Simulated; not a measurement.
# C6Si at 5 levels of theory: results, times and hardware

C6Si (SMILES [C]=C=C=C=C=C=[Si]) has 7 atoms, and is taken here as neutral and with spin multiplicity 1. A geometry optimisation at the B3LYP-D4/def2-TZVPP level (228 basis functions) needed 37 s, on 4 threads of an Arm Neoverse N1.

Neighbour distances at the start: Si–C 1.72 Å, C–C 1.28 to 1.31 Å. Geometry optimisations, computed with an electronic-structure code.

| Method | Basis | Energy (hartree) | Dipole (D) | Wall time | Hardware |
| --- | --- | --- | --- | --- | --- |
| LDA | def2-SVP (102 functions) | −514.32949 | 7.22 | 6.0 s | 4 threads, Intel Xeon at 2.5 GHz (Skylake/Cascade Lake) |
| r²SCAN-D4 | def2-TZVPP (228 functions) | −517.76518 | 7.48 | 45 s | 4 threads, Arm Neoverse N1 |
| HF | 6-31G* (109 functions) | −515.80317 | 9.01 | 19 s | 4 threads, Intel Xeon at 2.5 GHz (Skylake/Cascade Lake) |
| B3LYP-D4 | def2-TZVPP (228 functions) | −517.95895 | 8.17 | 37 s | 4 threads, Arm Neoverse N1 |
| PBE0-D4 | def2-TZVPP (228 functions) | −517.51124 | 8.12 | 21 s | 4 threads, Arm Neoverse V2 |

No ratio to LDA/def2-SVP is drawn for r²SCAN-D4/def2-TZVPP, B3LYP-D4/def2-TZVPP or PBE0-D4/def2-TZVPP, since the runs differ in hardware and settings.

The B3LYP-D4/def2-TZVPP run was launched with `dft run input.yaml --threads 4 --pin off --max-ram 10240MiB --backend cpu --events-out ev --progress --plain --runs-dir out`.

Each time is the wall time of a single run on a shared host, where other jobs can slow it. The program was a development build of December 2026, and later builds may differ in speed. Unless noted, its times include a search for a lower state from other starts. The results hold for the settings shown, and need not be converged.
